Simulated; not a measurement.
# C3H3O at 6 levels of theory: results, times and hardware

C3H3O has 7 atoms, and is taken here with a charge of +1 and with spin multiplicity 1. A run at the CCSD(T)/def2-TZVPP level (166 basis functions) needed 34 s, on 2 threads of an Arm Neoverse V1. Every run below took under a minute.

Neighbour distances: C–O 1.24 to 1.69 Å, C–C 1.29 to 1.37 Å, C–H 1.09 Å. Single points, run with an electronic-structure code. Settings: def2-TZVPP (166 functions). Each run used 2 threads of an Arm Neoverse V1.

| Method | Energy (hartree) | Correlation energy (hartree) | HOMO–LUMO gap (eV) | Wall time | Notes |
| --- | --- | --- | --- | --- | --- |
| PBE-D4 | −190.77093 | – | – | 1.4 s |  |
| r²SCAN-D4 | −190.88370 | – | – | 3.2 s |  |
| B3LYP-D4 | −190.99477 | – | – | 2.1 s |  |
| PBE0-D4 | −190.76479 | – | 5.74 | 2.0 s |  |
| ωB97M-V | −190.91668 | – | – | 6.5 s |  |
| CCSD(T) | −190.59928 | −0.73066 | – | 34 s | 4 frozen orbitals |

On like hardware and at like settings, r²SCAN-D4 took about 2.2 times as long as PBE-D4, ωB97M-V about 4.5 times and CCSD(T) about 23 times.

The CCSD(T) run was launched with `dft run in.yaml --threads 2 --pin off --events-out ev --progress --plain --max-ram 4352MiB`.

Times are wall-clock times, each measured once on a host shared with other jobs, which makes it rough. The program was a development build of December 2026, and later builds may differ in speed. Unless noted, its times include a search for a lower state from other starts. The results hold for the settings shown, and need not be converged.
